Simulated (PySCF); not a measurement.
# PmH3O3: results and run times by method

PmH3O3 has 7 atoms, and is taken here as neutral and with spin multiplicity 1. A run at the M06-L level (90 basis functions) finished in 5.2 s in PySCF, on 2 threads of an Arm Neoverse V2, building on an earlier run. Every run below took under ten seconds.

Neighbour distances: Pm–O 2.11 Å, O–H 0.96 Å. Single points with forces, computed with PySCF 2.14.0. Settings: Pm lcecp-1-SVP with ECP50, O def2-SVP, H def2-SVP (90 functions); density fitting; 4 f electrons in the core, outside the multiplicity; started from an earlier run. Each one ran with 2 threads of an Arm Neoverse V2.
- revPBE: 3.5 s; energy −261.55606 hartree, HOMO–LUMO gap 3.96 eV, dipole 0.66 D
- M06-L: 5.2 s; energy −261.55869 hartree, HOMO–LUMO gap 5.20 eV, dipole 0.76 D

No cost ratio is given, because of a start from an earlier run.

The M06-L run was launched with `OMP_NUM_THREADS=2 python run.py`.

Times are wall-clock times, each measured once on a shared host, where other jobs can slow it. The results hold for the settings shown, and need not be converged.
